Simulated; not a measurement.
# C2H3F2N: results and run times by method

C2H3F2N (SMILES C#N.FCF) has 8 atoms, and is taken here as neutral and with spin multiplicity 1. A run at the CCSD(T)/def2-TZVPPD level (242 basis functions) needed 2.9 min, on 4 threads of an Arm Neoverse V1. Every run below took under five minutes.

Neighbour distances: C–F 1.35 to 1.36 Å, C–N 1.15 Å, C–H 1.07 to 1.09 Å. No bond of normal length joins CHN and CH2F2, which come within 2.71 Å. Single points, run with an electronic-structure code. Hardware for each run: 4 threads of an Arm Neoverse V1.

| Method | Basis | Energy (hartree) | Correlation energy (hartree) | Wall time | Notes |
| --- | --- | --- | --- | --- | --- |
| BLYP-D4 | def2-TZVPPD (242 functions) | −332.51607 | – | 2.2 s |  |
| PBE-D4 | def2-TZVPPD (242 functions) | −332.20837 | – | 1.9 s |  |
| B97M-V | def2-TZVPPD (242 functions) | −332.47496 | – | 7.5 s |  |
| r²SCAN-D4 | def2-TZVPPD (242 functions) | −332.39713 | – | 3.6 s |  |
| HF | STO-3G (28 functions) | −326.30079 | – | 0.10 s |  |
| B3LYP-D4 | def2-TZVPPD (242 functions) | −332.57106 | – | 3.0 s |  |
| HSE06-D4 | def2-TZVPPD (242 functions) | −332.19380 | – | 3.0 s |  |
| ωB97M-V | def2-TZVPPD (242 functions) | −332.46304 | – | 9.5 s |  |
| B2PLYP | def2-TZVPPD (242 functions) | −332.35228 | – | 7.5 s | 5 frozen orbitals |
| MP2 | def2-QZVPPD (420 functions) | −332.03605 | −1.09798 | 28 s | 5 frozen orbitals |
| CCSD(T) | def2-TZVPPD (242 functions) | −331.99953 | −1.07482 | 2.9 min | 5 frozen orbitals |

With matching settings and hardware, ωB97M-V/def2-TZVPPD took about 5.0 times as long as PBE-D4/def2-TZVPPD, B2PLYP/def2-TZVPPD about 3.9 times and CCSD(T)/def2-TZVPPD about 90 times. No ratio to PBE-D4/def2-TZVPPD is drawn for MP2/def2-QZVPPD, since the runs differ in settings.

The CCSD(T)/def2-TZVPPD run was launched with `dft run in.yaml --threads 4 --pin off --events-out ev --progress --plain --max-ram 9574MiB`.

Times are wall-clock times, each measured once on a shared host, where other jobs can slow it. The times of the program are those of a development build of December 2026. Unless noted, its times include a search for a lower state from other starts. The results hold for the settings shown, and need not be converged.
